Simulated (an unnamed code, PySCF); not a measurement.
# C2H4BP at 13 levels of theory: results, times and hardware

C2H4BP (SMILES C#CBP) has 8 atoms, and is taken here as neutral and with spin multiplicity 1. A run at the CCSD(T)/def2-TZVPP level (191 basis functions) needed 44 s in the unnamed code, on 2 threads of an Arm Neoverse V1.

Neighbour distances include: B–P 1.88 Å, C–C 1.21 Å, B–C 1.50 Å, P–H 1.41 Å. Single points, computed with the unnamed code. Each run used 2 threads of an Arm Neoverse V1.

| Method | Basis | Energy (hartree) | Correlation energy (hartree) | HOMO–LUMO gap (eV) | Dipole (D) | Wall time | Notes |
| --- | --- | --- | --- | --- | --- | --- | --- |
| BLYP-D4 | def2-TZVPP (191 functions) | −444.76291 | – | 3.19 | – | 2.1 s |  |
| revPBE-D4 | def2-TZVPP (191 functions) | −444.71967 | – | 3.22 | – | 1.9 s |  |
| B97M-V | def2-TZVPP (191 functions) | −444.72330 | – | 3.69 | – | 9.5 s |  |
| r²SCAN-D4 | def2-TZVPP (191 functions) | −444.70099 | – | 3.60 | 0.96 | 4.7 s | also forces |
| HSE06-D4 | def2-TZVPP (191 functions) | −444.51658 | – | 4.32 | – | 2.6 s |  |
| LC-ωPBE | def2-TZVPP (191 functions) | −444.59654 | – | 9.83 | – | 2.4 s |  |
| PBE0-D4 | def2-TZVPP (191 functions) | −444.53032 | – | 5.09 | – | 2.5 s |  |
| B2PLYP | def2-TZVPP (191 functions) | −444.57461 | – | – | – | 5.0 s | 8 frozen orbitals |
| MP2 | def2-QZVPP (361 functions) | −444.07240 | −0.58828 | – | – | 16 s | 8 frozen orbitals |
| RPA@PBE | def2-TZVPP (191 functions) | −444.37574 | −0.95059 | – | – | 5.5 s | 8 frozen orbitals |
| CCSD(T) | def2-TZVPP (191 functions) | −444.08944 | −0.61936 | – | – | 44 s | 8 frozen orbitals |

With matching settings and hardware, B2PLYP/def2-TZVPP took about 2.3 times as long as BLYP-D4/def2-TZVPP, RPA@PBE/def2-TZVPP about 2.6 times and CCSD(T)/def2-TZVPP about 20 times. No ratio to BLYP-D4/def2-TZVPP is drawn for r²SCAN-D4/def2-TZVPP or MP2/def2-QZVPP, since the runs differ in settings.

Another geometry was used too. Neighbour distances include: B–P 1.88 Å, C–C 1.22 Å, B–C 1.51 Å, P–H 1.42 Å. NMR calculations, computed with PySCF 2.14.0 (with in-house routines). Settings: pcSseg-2 (207 functions); density fitting. Each run used 1 thread of an Arm Neoverse N1.

| Method | Mean C shielding (ppm) | Mean H shielding (ppm) | HOMO–LUMO gap (eV) |
| --- | --- | --- | --- |
| PBE | 55.3 | 25.89 | 3.15 |
| B3LYP | 59.2 | 26.34 | 4.67 |

The CCSD(T)/def2-TZVPP run was launched with `dft run in.yaml --threads 2 --pin off --events-out ev --progress --plain --max-ram 4352MiB`.

Times are wall-clock times, each measured once on a shared host, where other jobs can slow it. The unnamed code was a development build of December 2026, and later builds may differ in speed. Unless noted, its times include a search for a lower state from other starts. The results hold for the settings shown, and need not be converged.
